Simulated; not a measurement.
# CoHO at 8 levels of theory: results, times and hardware

CoHO has 3 atoms, and is taken here with a charge of +1 and with spin multiplicity 4, which need not be its ground state. A run at the RPA@PBE/def2-TZVPP level (109 basis functions) finished in 2.7 s, on one NVIDIA H100 GPU and 2 threads of an AMD EPYC 7R13 (Zen 3). Every run below took under a minute.

Neighbour distances: Co–O 1.57 Å, Co–H 1.49 Å. Single points, run with an electronic-structure code. Settings: def2-TZVPP (109 functions); unrestricted.

| Method | Energy (hartree) | Correlation energy (hartree) | Wall time | Hardware | Notes |
| --- | --- | --- | --- | --- | --- |
| PBE | −1457.93163 | – | 2.4 s | 1 × NVIDIA H100 + 2 threads, AMD EPYC 7R13 (Zen 3) |  |
| r²SCAN | −1458.17985 | – | 3.2 s | 1 × NVIDIA H100 + 2 threads, AMD EPYC 7R13 (Zen 3) |  |
| HF | −1456.43369 | – | 54 s | 1 thread, AMD EPYC 7R13 (Zen 3) |  |
| B3LYP | −1458.24718 | – | 3.6 s | 1 × NVIDIA H100 + 2 threads, AMD EPYC 7R13 (Zen 3) |  |
| PBE0 | −1457.88740 | – | 4.0 s | 1 × NVIDIA H100 + 2 threads, AMD EPYC 7R13 (Zen 3) |  |
| ωB97M-V | −1458.08831 | – | 4.8 s | 1 × NVIDIA H100 + 2 threads, AMD EPYC 7R13 (Zen 3) |  |
| B2PLYP | −1457.85891 | – | 6.5 s | 1 × NVIDIA H100 + 2 threads, AMD EPYC 7R13 (Zen 3) | 10 frozen orbitals |
| RPA@PBE | −1457.22632 | −0.98531 | 2.7 s | 1 × NVIDIA H100 + 2 threads, AMD EPYC 7R13 (Zen 3) | 10 frozen orbitals |

No ratio to PBE is drawn for the higher levels, because of searches for a lower state. ⟨S²⟩ of the unrestricted determinant reaches 4.50, against 3.75 for a pure spin state.

The RPA@PBE run was launched with `dft run in.yaml --threads 2 --pin off --events-out ev --progress --plain --max-ram 23808MiB --backend cuda --devices 0, --max-vram 18GiB`.

Times are wall-clock times, each measured once on a shared host, where other jobs can slow it. Other jobs may have used the GPU too. The program was a development build of December 2026, and later builds may differ in speed. Unless noted, its times include a search for a lower state from other starts. Results belong to these settings; their convergence is not shown here.
